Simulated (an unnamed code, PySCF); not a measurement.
# How long does CAM-B3LYP take for C2H9NSSi2?

C2H9NSSi2 (SMILES CC(=S)N([SiH3])[SiH3]) has 15 atoms, and is taken here as neutral and with spin multiplicity 1. A TDDFT calculation at the CAM-B3LYP/def2-SVPD level (207 basis functions) took 77 s in PySCF, on 1 thread of an Intel Xeon at 2.5 GHz.

Neighbour distances include: C–S 1.65 Å, Si–N 1.75 to 1.79 Å, C–N 1.33 Å, C–C 1.49 Å. Single points, run with the unnamed code. Hardware for each run: 4 threads of an Arm Neoverse V2.

| Method | Basis | Energy (hartree) | Notes |
| --- | --- | --- | --- |
| r²SCAN-D4 | def2-SVP (141 functions) | −1113.01548 | no search from other starts |
| HF | STO-3G (51 functions) | −1098.18202 |  |

Another geometry was used too. Neighbour distances include: C–S 1.65 Å, Si–N 1.78 to 1.81 Å, C–N 1.37 Å, C–C 1.50 Å. TDDFT calculation with polarisability, run with PySCF 2.14.0 (with in-house routines). Settings: def2-SVPD (207 functions); density fitting; continuum solvent, acetonitrile. CAM-B3LYP (6 singlets) took 77 s on 1 thread of an Intel Xeon at 2.5 GHz. Result: lowest singlet excitation 3.60 eV, HOMO–LUMO gap 7.57 eV.

The r²SCAN-D4/def2-SVP run was launched with `dft run input.yaml --threads 4 --pin off --max-ram 7830MiB --events-out events.jsonl --progress --plain --runs-dir runs`.

Times are wall-clock times, each measured once on a host shared with other jobs, which makes it rough. The unnamed code was a development build of December 2026. Results belong to these settings; their convergence is not shown here.
